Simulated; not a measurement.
What PBE and PBE0 cost for C8H12BN5

C8H12BN5 has 26 atoms, and is taken here with a charge of −1 and with spin multiplicity 2. A run at the PBE0-D4/def2-SVP level (256 basis functions) needed 18 s, on 4 threads of an AMD EPYC 7B13 (Zen 3). Every run below took under a minute.

Neighbour distances: C–N 1.17 to 1.51 Å, B–C 1.58 to 1.61 Å, C–H 1.10 to 1.11 Å. No bond of normal length joins C4H12N and C4BN4, which come within 2.34 Å. Single points, computed with an electronic-structure code. Settings: def2-SVP (256 functions); unrestricted; no search from other starts. Each run used 4 threads of an AMD EPYC 7B13 (Zen 3).

Method   Energy (hartree)  Wall time  Notes
BLYP-D4  −610.00037        9.0 s      started from an earlier run
PBE-D4   −609.43429        8.5 s      started from an earlier run
PBE0-D4  −609.45610        18 s

No ratio to PBE-D4 is drawn for PBE0-D4, since the runs differ in settings. The highest filled level lies above zero in at least one run, where the extra charge is then held only by the finite basis.

The PBE0-D4 run was launched with:
    dft run in.yaml --threads 4 --pin off --events-out ev --progress --plain --max-ram 6963MiB

Each time is the wall time of a single run on a shared host, where other jobs can slow it. The times of the program are those of a development build of December 2026. The results hold for the settings shown, and need not be converged.
